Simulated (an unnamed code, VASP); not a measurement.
# What PBE and PBE0 cost for B18N18H

The system is a supercell of composition B18N18H with a charge of −1 per cell. A run at the PBE0 level (37 atoms, 1×1×1 k mesh) needed 2.0 min in VASP, with 1 MPI rank on an AMD EPYC (Zen 5).

Cell: 37 atoms, edges of 7.465, 7.465 and 6.495 Å, angles of 90°, 90° and 120°, 8.47 Å³ per atom. Single points with forces, stress and fields on a grid, computed with VASP 6.6.1. Settings: plane waves to 520 eV with PAW (B, H, N); a 1×1×1 k mesh; no spin polarisation.
- PBE: 66 s with 1 MPI rank on an Intel Xeon; largest force 0.012 eV/Å
- PBE0 (PRECFOCK = Fast): 2.0 min with 1 MPI rank on an AMD EPYC (Zen 5); largest force 0.092 eV/Å

No ratio is drawn from the two times, since the runs differ in hardware. The time of PBE0 includes a first step with PBE, which took 38 s.

The cell is the same as above. Single point with forces, computed with the unnamed code. Settings: plane waves to 420 eV with PAW (an earlier set); a 1×1×1 k mesh; no spin polarisation. Result: gap 5.37 eV, largest force 0.112 eV/Å.

Each step of the PBE0 (VASP) run was launched with `mpirun -np 1 vasp_gam > vasp.out`.

Times are wall-clock times, each measured once on a shared host, where other jobs can slow it. The unnamed code was a development build of December 2026. Gaps lie between the cell's highest filled and lowest empty level on the k mesh. The 1×1×1 mesh is coarse, and a denser one would cost more. The results hold for the settings shown, and need not be converged.
